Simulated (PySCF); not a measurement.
# The cost of calculations on C10H12Se4

C10H12Se4 (SMILES CC1=C(C)[Se]C(=C2[Se]C(C)=C(C)[Se]2)[Se]1) has 26 atoms, and is taken here as neutral and with spin multiplicity 1. An NMR calculation at the B3LYP/pcSseg-1 level (394 basis functions) took 4.1 min in PySCF, on 1 thread of an Arm Neoverse V1. Every run below took under ten minutes.

Neighbour distances: C–Se 1.89 to 1.91 Å, C–C 1.35 to 1.50 Å, C–H 1.10 Å. NMR calculations, computed with PySCF 2.14.0 (with in-house routines). Settings: pcSseg-1 (394 functions); density fitting. Each one ran with 1 thread of an Arm Neoverse V1.

| Method | Mean C shielding (ppm) | Mean H shielding (ppm) | HOMO–LUMO gap (eV) | Wall time | Notes |
| --- | --- | --- | --- | --- | --- |
| B3LYP | 90.7 | 29.34 | 3.26 | 4.1 min |  |
| PBE0 | 97.5 | 29.21 | 3.59 | 5.0 min | also field gradients and a triplet excitation |

No ratio is drawn from the two times, since the runs differ in settings.

Each time is the wall time of a single run on a host shared with other jobs, which makes it rough. The results hold for the settings shown, and need not be converged.
